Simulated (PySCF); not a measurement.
# What CAM-B3LYP and PBE0 cost for C4H10As2S

C4H10As2S (SMILES CC(=S)C([AsH2])C[AsH2]) has 17 atoms, and is taken here as neutral and with spin multiplicity 1. An NMR calculation at the PBE0/pcSseg-1 level (224 basis functions) needed 1.7 min in PySCF, on 1 thread of an Arm Neoverse N1.

Neighbour distances include: C–As 1.99 to 2.03 Å, C–S 1.63 Å, C–C 1.50 to 1.52 Å, As–H 1.52 to 1.53 Å. NMR calculations, run with PySCF 2.14.0 (with in-house routines). Settings: pcSseg-1 (224 functions); density fitting. Each run used 1 thread of an Arm Neoverse N1.

| Method | Mean C shielding (ppm) | Mean H shielding (ppm) | HOMO–LUMO gap (eV) | Wall time | Notes |
| --- | --- | --- | --- | --- | --- |
| CAM-B3LYP | 82.5 | 28.33 | 6.61 | 2.0 min |  |
| PBE0 | 83.9 | 28.03 | 4.28 | 1.7 min | continuum solvent, chloroform; also field gradients and a triplet excitation |

No cost ratio is given, since the runs differ in settings.

Each time is the wall time of a single run on a shared host, where other jobs can slow it. The results hold for the settings shown, and need not be converged.
